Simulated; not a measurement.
# The cost of calculations on InHBrCl2F

InHBrCl2F has 6 atoms, and is taken here as neutral and with spin multiplicity 1. A geometry optimisation at the PBE0/def2-SVP level (113 basis functions) needed 27 s, on 2 threads of an AMD EPYC 9R14 (Zen 4). Every run below took under a minute.

Neighbour distances at the start: In–Br 2.59 Å, In–Cl 2.32 Å, F–H 0.91 Å. No bond of normal length joins InBrCl2 and HF, which come within 2.81 Å. Geometry optimisation, computed with an electronic-structure code. Settings: def2-SVP (113 functions); core potential. PBE0 took 27 s on 2 threads of an AMD EPYC 9R14 (Zen 4). Result: energy −3783.92547 hartree, dipole 2.00 D.

Neighbour distances at the start: In–Br 2.59 Å, In–Cl 2.33 to 2.34 Å, F–H 0.91 Å. No bond of normal length joins InBrCl2 and HF, which come within 2.81 Å. Geometry optimisation, run with an electronic-structure code. Settings: def2-SVP (113 functions); core potential. B3LYP-D4 took 29 s on 2 threads of an AMD EPYC 7B13 (Zen 3). Result: energy −3784.74612 hartree, dipole 1.98 D.

The PBE0 run was launched with `dft run input.yaml --threads 2 --pin off --max-ram 3072MiB --backend cpu --events-out ev --progress --plain --runs-dir out`.

Times are wall-clock times, each measured once on a shared host, where other jobs can slow it. The program was a development build of December 2026, and later builds may differ in speed. Unless noted, its times include a search for a lower state from other starts. The results hold for the settings shown, and need not be converged.
